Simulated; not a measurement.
How long does CCSD(T) take for C4H4N2O3?

C4H4N2O3 (SMILES Cc1noc(OC=O)n1) has 13 atoms, and is taken here as neutral and with spin multiplicity 1. A run at the CCSD(T)/def2-SVP level (146 basis functions) needed 51 s, on 4 threads of an Arm Neoverse V1.

Neighbour distances include: N–O 1.40 Å, C–O 1.19 to 1.38 Å, C–N 1.29 to 1.38 Å, C–C 1.49 Å. Single points, computed with an electronic-structure code. Each run used 4 threads of an Arm Neoverse V1.

Method   Basis                       Energy (hartree)  Correlation energy (hartree)  Wall time  Notes
MP2      def2-TZVPP (335 functions)  −489.14414        −1.70883                      9.9 s      9 frozen orbitals
CCSD(T)  def2-SVP (146 functions)    −488.32176        −1.46528                      51 s       9 frozen orbitals

No ratio is drawn from the two times, since the runs differ in settings.

Another geometry was used too. Neighbour distances include: N–O 1.36 Å, C–O 1.18 to 1.35 Å, C–N 1.29 to 1.37 Å, C–C 1.47 Å. Single point, computed with an electronic-structure code. Settings: def2-SVP (146 functions); no search from other starts. r²SCAN-D4 took 2.0 s on 4 threads of an Arm Neoverse V1. Result: energy −489.34104 hartree.

The CCSD(T)/def2-SVP run was launched with:
    dft run input.yaml --threads 4 --pin off --max-ram 7830MiB --events-out events.jsonl --progress --plain --runs-dir runs

Each time is the wall time of a single run on a host shared with other jobs, which makes it rough. The program was a development build of December 2026, and later builds may differ in speed. Unless noted, its times include a search for a lower state from other starts. The results hold for the settings shown, and need not be converged.
